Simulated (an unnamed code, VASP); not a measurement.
# What HSE06 cost for Ga8AsP7

The system is an interface cell of composition Ga8AsP7. A run at the HSE06 level (16 atoms, 4×4×1 k mesh) needed 3.8 min in the unnamed code, on 7 threads of an Arm Neoverse V2.

Cell: 16 atoms, edges of 3.846, 3.846 and 21.943 Å, angles of 90°. Single points with forces, populations and analysis of states, computed with the unnamed code. Settings: a 4×4×1 k mesh; no spin polarisation. Each one ran with 7 threads of an Arm Neoverse V2.

| Method | Basis | Gap (eV) | Largest force (eV/Å) | Wall time |
| --- | --- | --- | --- | --- |
| r²SCAN | PAW, 500 eV | 1.70 | 0.032 | 25 s |
| HSE06 | PAW, 420 eV | 2.09 | 0.029 | 3.8 min |

No cost ratio is given, since the runs differ in settings. A busy host probably lengthened the runs of r²SCAN and HSE06.

The cell is the same as above. Single points with forces and stress, run with VASP 6.6.1. Settings: no spin polarisation. Each run used 1 MPI rank on an AMD EPYC (Zen 3).

| Method | Basis | k mesh | Gap (eV) | Largest force (eV/Å) |
| --- | --- | --- | --- | --- |
| PBEsol | PAW (As, Ga_d, P), 400 eV | 6×6×1 | 1.32 | 0.021 |
| r²SCAN | PAW (As, Ga_d, P), 440 eV | 4×4×1 | 1.70 | 0.024 |

The HSE06 run was launched with `dft run in.yaml --threads 7 --pin off --max-ram 13300MiB --runs-dir r --events-out ev --progress --plain`.

Each time is the wall time of a single run on a shared host, where other jobs can slow it. The unnamed code was a development build of December 2026, and later builds may differ in speed. Gaps lie between the cell's highest filled and lowest empty level on the k mesh. Results belong to these settings; their convergence is not shown here.
